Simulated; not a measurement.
C2H7BO2 at 11 levels of theory: results, times and hardware

C2H7BO2 has 12 atoms, and is taken here as neutral and with spin multiplicity 1. A run at the CCSD(T)/def2-TZVPP level (253 basis functions) needed 2.1 min, on 4 threads of an Arm Neoverse V2. Every run below took under five minutes.

Neighbour distances include: C–O 1.41 to 1.52 Å, B–O 1.68 Å, C–C 1.49 Å, B–C 1.55 Å. Single points, computed with an electronic-structure code. Hardware for each run: 4 threads of an Arm Neoverse V2.

Method     Basis                       Energy (hartree)  Correlation energy (hartree)  HOMO–LUMO gap (eV)  Dipole (D)  Wall time  Notes
LDA        def2-TZVPP (253 functions)  −253.67473        –                             5.35                –           1.0 s
BLYP-D4    def2-TZVPP (253 functions)  −255.71806        –                             5.29                –           1.6 s
B97M-V     def2-TZVPP (253 functions)  −255.75159        –                             6.12                –           7.0 s
r²SCAN-D4  def2-TZVPP (253 functions)  −255.64792        –                             6.30                2.09        3.6 s      also forces
HSE06-D4   def2-TZVPP (253 functions)  −255.48592        –                             7.13                –           2.3 s
LC-ωPBE    def2-TZVPP (253 functions)  −255.63515        –                             12.91               –           2.0 s
PBE0-D4    def2-TZVPP (253 functions)  −255.49995        –                             7.91                –           2.0 s
B2PLYP     def2-TZVPP (253 functions)  −255.58757        –                             –                   –           3.9 s      5 frozen orbitals
MP2        def2-QZVPP (495 functions)  −255.29720        −1.00528                      –                   –           19 s       5 frozen orbitals
RPA@PBE    def2-TZVPP (253 functions)  −255.73871        −1.51259                      –                   –           4.3 s      5 frozen orbitals
CCSD(T)    def2-TZVPP (253 functions)  −255.28991        −1.00991                      –                   –           2.1 min    5 frozen orbitals

On like hardware and at like settings, B2PLYP/def2-TZVPP took about 3.9 times as long as LDA/def2-TZVPP, RPA@PBE/def2-TZVPP about 4.3 times and CCSD(T)/def2-TZVPP about 130 times. No ratio to LDA/def2-TZVPP is drawn for r²SCAN-D4/def2-TZVPP or MP2/def2-QZVPP, since the runs differ in settings.

The CCSD(T)/def2-TZVPP run was launched with:
    dft run in.yaml --threads 4 --pin off --events-out ev --progress --plain --max-ram 10444MiB

Each time is the wall time of a single run on a shared host, where other jobs can slow it. The program was a development build of December 2026, and later builds may differ in speed. Unless noted, its times include a search for a lower state from other starts. Results belong to these settings; their convergence is not shown here.
